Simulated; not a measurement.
# The cost of calculations on Ga63SbAs64

The system is a supercell of composition Ga63SbAs64. A run at the HSE06 level (128 atoms, 1×1×1 shifted k mesh) took 4.2 min, on one NVIDIA GB200 GPU and 8 threads of an Arm Neoverse V2. Every run below took under five minutes.

Cell: 128 atoms, edges of 16.009 Å, angles of 60°, 22.67 Å³ per atom. Single point with forces, populations and analysis of states, run with an electronic-structure code. Settings: plane waves to 420 eV with PAW; a 1×1×1 shifted k mesh; no spin polarisation; symmetry off. HSE06 took 4.2 min on one NVIDIA GB200 GPU and 8 threads of an Arm Neoverse V2. Result: largest force 0.115 eV/Å.

At one k point in this cell, the results of HSE06 may be off.

Starting cell: 128 atoms, edges of 16.009 Å, angles of 60°, 22.67 Å³ per atom. Its atoms' positions may differ from those above. Relaxation of the atoms, run with an electronic-structure code. Further output: populations. Settings: plane waves to 420 eV with PAW; a 1×1×1 shifted k mesh; no spin polarisation; symmetry off. PBEsol took 14 s on one NVIDIA GB200 GPU and 8 threads of an Arm Neoverse V2. Result: gap 0.50 eV.

The HSE06 run was launched with `dft run in.yaml --threads 8 --pin off --max-ram 118750MiB --runs-dir r --events-out ev --progress --plain --backend cuda --devices 0, --max-vram 170GiB`.

Each time is the wall time of a single run on a host shared with other jobs, which makes it rough. Other jobs may have used the GPU too. The times of the program are those of a development build of December 2026. Gaps lie between the cell's highest filled and lowest empty level on the k mesh. The results hold for the settings shown, and need not be converged.
